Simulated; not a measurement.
Timings for AlNH6O2: PBE, CCSD(T) and more

AlNH6O2 has 10 atoms, and is taken here as neutral and with spin multiplicity 1. A run at the CCSD(T)/def2-TZVPP level (219 basis functions) finished in 59 s, on 4 threads of an Arm Neoverse V2. Every run below took under a minute.

Neighbour distances include: Al–O 1.73 Å, Al–N 2.02 Å, Al–H 1.60 Å, O–H 0.95 Å. The geometry need not be a minimum. Single points, computed with an electronic-structure code. Hardware for each run: 4 threads of an Arm Neoverse V2.

Method     Basis                       Energy (hartree)  Correlation energy (hartree)  HOMO–LUMO gap (eV)  Wall time  Notes
LDA        def2-TZVPP (219 functions)  −448.87775        –                             –                   0.80 s
PBE-D4     def2-TZVPP (219 functions)  −451.12614        –                             –                   1.3 s
B97M-V     def2-TZVPP (219 functions)  −451.38347        –                             –                   5.5 s
r²SCAN-D4  def2-TZVPP (219 functions)  −451.36638        –                             –                   2.6 s
HF         STO-3G (30 functions)       −443.99537        –                             –                   0.10 s
B3LYP-D4   def2-TZVPP (219 functions)  −451.53634        –                             –                   1.6 s
PBE0-D4    def2-TZVPP (219 functions)  −451.15579        –                             7.61                1.8 s
ωB97M-V    def2-TZVPP (219 functions)  −451.40506        –                             –                   5.5 s
PBE-QIDH   def2-TZVPP (219 functions)  −451.04397        –                             –                   3.2 s      8 frozen orbitals
MP2        def2-QZVPP (421 functions)  −450.73527        −0.87058                      –                   12 s       8 frozen orbitals
RPA@PBE    def2-TZVPP (219 functions)  −451.07619        −1.27560                      –                   4.3 s      8 frozen orbitals
CCSD(T)    def2-TZVPP (219 functions)  −450.70403        −0.85765                      –                   59 s       8 frozen orbitals

With matching settings and hardware, PBE-QIDH/def2-TZVPP took about 2.4 times as long as PBE-D4/def2-TZVPP, RPA@PBE/def2-TZVPP about 3.3 times and CCSD(T)/def2-TZVPP about 45 times. No ratio to PBE-D4/def2-TZVPP is drawn for MP2/def2-QZVPP, since the runs differ in settings.

The CCSD(T)/def2-TZVPP run was launched with:
    dft run in.yaml --threads 4 --pin off --events-out ev --progress --plain --max-ram 9574MiB

Times are wall-clock times, each measured once on a shared host, where other jobs can slow it. The times of the program are those of a development build of December 2026. Unless noted, its times include a search for a lower state from other starts. The results hold for the settings shown, and need not be converged.
